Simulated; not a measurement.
# The cost of calculations on HfSi

HfSi has 2 atoms, and is taken here as neutral and with spin multiplicity 7, which need not be its ground state. A run at the CCSD(T)/def2-QZVPP level (151 basis functions) took 62 s, on one NVIDIA H100 GPU and 2 threads of an AMD EPYC 7R13 (Zen 3). Every run below took under five minutes.

Neighbour distances: Hf–Si 2.55 Å. Single points, computed with an electronic-structure code. Settings: core potential.

| Method | Basis | Energy (hartree) | Correlation energy (hartree) | Wall time | Hardware | Notes |
| --- | --- | --- | --- | --- | --- | --- |
| BLYP | def2-SVP (50 functions) | −337.13618 | – | 26 s | 1 thread, Arm Neoverse V1 | unrestricted |
| PBE | def2-SVP (50 functions) | −337.03781 | – | 24 s | 1 thread, Arm Neoverse V1 | unrestricted |
| r²SCAN | def2-SVP (50 functions) | −337.16607 | – | 52 s | 1 thread, Arm Neoverse V1 | unrestricted |
| HF | def2-SVP (50 functions) | −336.14127 | – | 3.3 s | 1 thread, Arm Neoverse V1 | unrestricted |
| B3LYP | def2-SVP (50 functions) | −337.18795 | – | 29 s | 1 thread, Arm Neoverse V1 | unrestricted |
| PBE0 | def2-SVP (50 functions) | −337.03132 | – | 13 s | 1 thread, Arm Neoverse V1 | unrestricted |
| ωB97M-V | def2-SVP (50 functions) | −337.04966 | – | 55 s | 1 thread, Arm Neoverse V1 | unrestricted |
| B2PLYP | def2-SVP (50 functions) | −336.85095 | – | 14 s | 1 thread, Arm Neoverse V1 | 9 frozen orbitals; unrestricted |
| RPA@PBE | def2-SVP (50 functions) | −336.33037 | −0.21631 | 28 s | 1 thread, Arm Neoverse V1 | 9 frozen orbitals; unrestricted |
| SC-NEVPT2(6,9) | def2-SVP (50 functions) | −336.21840 | – | 2.0 s | 1 thread, Arm Neoverse V1 | frozen core; restricted open-shell; no search from other starts |
| CCSD(T) | def2-SVP (50 functions) | −336.24898 | −0.10771 | 23 s | 1 thread, Arm Neoverse V1 | 9 frozen orbitals; unrestricted |
| CCSD(T) | def2-QZVPP (151 functions) | −336.40664 | −0.13965 | 62 s | 1 × NVIDIA H100 + 2 threads, AMD EPYC 7R13 (Zen 3) | 9 frozen orbitals; unrestricted |
| CCSDT(Q) | def2-SVP (50 functions) | −336.25024 | −0.10897 | 45 s | 1 thread, Arm Neoverse V1 | 9 frozen orbitals; unrestricted |

No ratio to PBE/def2-SVP is drawn for the higher levels, because of different hardware or settings or searches for a lower state. CCSDT(Q)/def2-SVP lies 1.26 millihartree below CCSD(T)/def2-SVP. The T1 diagnostic reaches 0.046, so coupled cluster is less dependable here than usual.

The CCSD(T)/def2-QZVPP run was launched with `dft run in.yaml --threads 2 --pin off --events-out ev --progress --plain --max-ram 24576MiB --backend cuda --devices 0, --max-vram 18GiB`.

Times are wall-clock times, each measured once on a host shared with other jobs, which makes it rough. Other jobs may have used the GPU too. The times of the program are those of a development build of December 2026. Unless noted, its times include a search for a lower state from other starts. Results belong to these settings; their convergence is not shown here.
